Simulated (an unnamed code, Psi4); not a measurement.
How long does CCSD(T) take for BHSBr?

BHSBr (SMILES S[B]Br) has 4 atoms, and is taken here as neutral and with spin multiplicity 2. A run at the CCSD(T)/6-31G level (51 basis functions) took 6.9 s in Psi4, on 1 thread of an Intel Xeon 6975P-C (Granite Rapids).

Neighbour distances: B–Br 1.88 Å, B–S 1.76 Å, S–H 1.35 Å. Single points, computed with Psi4 1.11. Settings: unrestricted.

Method   Basis                       Energy (hartree)  Correlation energy (hartree)  Dipole (D)  Wall time  Hardware                                             Notes
BLYP     6-31G** (69 functions)      −2997.46310       –                             1.20        6.9 s      1 thread, Intel Xeon 6975P-C (Granite Rapids)
SCAN     aug-pcseg-1 (95 functions)  −2997.72956       –                             1.26        11 s       1 thread, AMD EPYC 9R45 (Zen 5)                      density fitting; also forces
B3LYP    6-31G* (71 functions)       −2997.51107       –                             1.29        7.5 s      1 thread, Intel Xeon 6975P-C (Granite Rapids)        Cartesian functions
BHLYP    aug-cc-pVDZ (95 functions)  −2997.74587       –                             1.25        2.7 min    1 thread, Intel Xeon Platinum 8259CL (Cascade Lake)  also forces
PBE0     def2-SVP (69 functions)     −2996.86365       –                             1.23        6.0 s      1 thread, AMD EPYC 9R45 (Zen 5)
CCSD(T)  6-31G (51 functions)        −2995.05005       −0.28068                      –           6.9 s      1 thread, Intel Xeon 6975P-C (Granite Rapids)        15 frozen orbitals

No ratio to BLYP/6-31G** is drawn for the higher levels, since the runs differ in hardware or settings.

The geometry is the same as above. Single points with forces, run with the unnamed code. Each one ran with 1 thread of an Arm Neoverse V2.

Method  Basis                    Energy (hartree)  Correlation energy (hartree)  Dipole (D)  Notes
HF      def2-SVP (69 functions)  −2994.75964       –                             1.47        unrestricted
PBE0    def2-SVP (69 functions)  −2996.86365       –                             1.23        unrestricted
CCSD    pc-1 (64 functions)      −2995.43233       −0.35839                      –           no frozen orbitals; restricted open-shell

No ratio to HF/def2-SVP is drawn for PBE0/def2-SVP or CCSD/pc-1, because of different settings or searches for a lower state.

The CCSD(T)/6-31G run was launched with:
    psi4 -i input.in -o input.out -n 1

Times are wall-clock times, each measured once on a host shared with other jobs, which makes it rough. The unnamed code was a development build of December 2026. The results hold for the settings shown, and need not be converged.
